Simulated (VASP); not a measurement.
# Timings for Sr2LuNiO6: RPBE and r²SCAN

The system is a crystal of composition Sr2LuNiO6. A run at the r²SCAN level (10 atoms, 6×6×6 k mesh) finished in 26 min in VASP, with 1 MPI rank on an Intel Xeon.

Cell: 10 atoms, space group I4/m, edges of 5.759, 5.759 and 5.779 Å, angles of 60.1°, 60.1° and 90°, 13.60 Å³ per atom. Single points with forces and stress, computed with VASP 6.6.1. Settings: no spin polarisation.

| Method | Basis | k mesh | Gap (eV) | Pressure (GPa) | Largest force (eV/Å) | Wall time | Hardware | Notes |
| --- | --- | --- | --- | --- | --- | --- | --- | --- |
| RPBE | PAW (Lu, Ni, O, Sr_sv), 600 eV | 5×5×5 | none | 5.6 | 4.436 | 8.6 min | 1 MPI rank, AMD EPYC (Zen 5) |  |
| r²SCAN | PAW (Lu, Ni, O, Sr_sv), 660 eV | 6×6×6 | none | −2.3 | 4.626 | 26 min | 1 MPI rank, Intel Xeon | also fields on a grid |

No cost ratio is given, since the runs differ in hardware and settings. The forces show that the atoms are well away from equilibrium. The time of r²SCAN includes a first step with PBE, which took 9.7 min.

Each step of the r²SCAN run was launched with `mpirun -np 1 vasp_std > vasp.out`.

Each time is the wall time of a single run on a shared host, where other jobs can slow it. The results hold for the settings shown, and need not be converged.
